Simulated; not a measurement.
What PBE and r²SCAN cost for Ta3Co

The system is a crystal of composition Ta3Co. A relaxation of cell and atoms at the r²SCAN level (4 atoms, 4×4×4 k mesh) needed 49 s, on 1 thread of an Intel Xeon Platinum 8375C (Ice Lake). Every run below took under a minute.

Starting cell: 4 atoms, space group Pm-3m, edges of 3.886 Å, angles of 90°, 14.68 Å³ per atom. Relaxations of cell and atoms, computed with an electronic-structure code. Settings: a 4×4×4 k mesh.

Method  Basis        Relaxed volume (Å³/atom)  Gap (eV)  Net moment (μB)  Wall time  Hardware                                        Notes
PBE     PAW, 420 eV  16.58                     none      –                4.5 s      1 thread, Intel Xeon 6975P-C (Granite Rapids)   no spin polarisation
r²SCAN  PAW, 500 eV  16.47                     none      1.82             49 s       1 thread, Intel Xeon Platinum 8375C (Ice Lake)  spin-polarised; also populations

No ratio is drawn from the two times, since the runs differ in hardware and settings.

The r²SCAN run was launched with:
    dft run input.yaml --threads 1 --pin off --max-ram 2560MiB --backend cpu --events-out ev --progress --plain --runs-dir out

Times are wall-clock times, each measured once on a shared host, where other jobs can slow it. The program was a development build of December 2026, and later builds may differ in speed. Some runs may not have reached the lowest state. Results belong to these settings; their convergence is not shown here.
